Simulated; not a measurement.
# TiH6O3Cl3 at 3 levels of theory: results, times and hardware

TiH6O3Cl3 has 13 atoms, and is taken here with a charge of −1 and with spin multiplicity 1. A run at the PBE0-D4/def2-TZVPD level (360 basis functions) needed 5.2 min, on 4 threads of an Arm Neoverse N1.

Neighbour distances: Ti–Cl 2.28 to 2.36 Å, Ti–O 2.22 to 2.24 Å, O–H 0.97 to 0.98 Å. Single points, computed with an electronic-structure code. Settings: def2-TZVPD (360 functions); no search from other starts. Hardware for each run: 4 threads of an Arm Neoverse N1.
- PBE-D4 (started from an earlier run): 21 s; energy −2458.76891 hartree
- B97M-V (started from an earlier run): 3.1 min; energy −2459.14826 hartree, HOMO–LUMO gap 0.14 eV
- PBE0-D4: 5.2 min; energy −2458.88613 hartree, HOMO–LUMO gap 1.50 eV

No ratio to PBE-D4 is drawn for B97M-V or PBE0-D4, because of different settings or a start from an earlier run. The highest filled level lies above zero in at least one run, where the extra charge is then held only by the finite basis.

The PBE0-D4 run was launched with `dft run in.yaml --threads 4 --pin off --events-out ev --progress --plain --max-ram 4787MiB`.

Each time is the wall time of a single run on a shared host, where other jobs can slow it. The program was a development build of December 2026, and later builds may differ in speed. The results hold for the settings shown, and need not be converged.
